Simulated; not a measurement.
# MoCd31S32: results and run times by method

The system is a supercell of composition MoCd31S32 with a charge of −1 per cell. A run at the HSE06 level (64 atoms, 1×1×1 shifted k mesh) finished in 3.0 min, on one NVIDIA GB200 GPU and 8 threads of an Arm Neoverse V2. Every run below took under five minutes.

Cell: 64 atoms, edges of 11.649 Å, angles of 90°, 24.70 Å³ per atom. Single point with forces, populations and analysis of states, computed with an electronic-structure code. Settings: plane waves to 420 eV with PAW; a 1×1×1 shifted k mesh; spin-polarised; symmetry off. HSE06 took 3.0 min on one NVIDIA GB200 GPU and 8 threads of an Arm Neoverse V2. Result: largest force 0.495 eV/Å.

At one k point in this cell, the results of HSE06 may be off.

Starting cell: 64 atoms, edges of 11.649 Å, angles of 90°, 24.70 Å³ per atom. Its atoms' positions may differ from those above. Relaxation of the atoms, run with an electronic-structure code. Further output: populations. Settings: plane waves to 420 eV with PAW; a 1×1×1 shifted k mesh; spin-polarised; symmetry off. PBEsol took 16 s on one NVIDIA GB200 GPU and 8 threads of an Arm Neoverse V2. Result: gap 0.12 eV, net moment 3.01 μB.

The HSE06 run was launched with `dft run in.yaml --threads 8 --pin off --max-ram 118750MiB --runs-dir r --events-out ev --progress --plain --backend cuda --devices 0, --max-vram 170GiB`.

Times are wall-clock times, each measured once on a host shared with other jobs, which makes it rough. Other jobs may have used the GPU too. The times of the program are those of a development build of December 2026. With spin, its times can include a search for a lower state. Gaps lie between the cell's highest filled and lowest empty level on the k mesh. Some runs may not have reached the lowest state. Results belong to these settings; their convergence is not shown here.
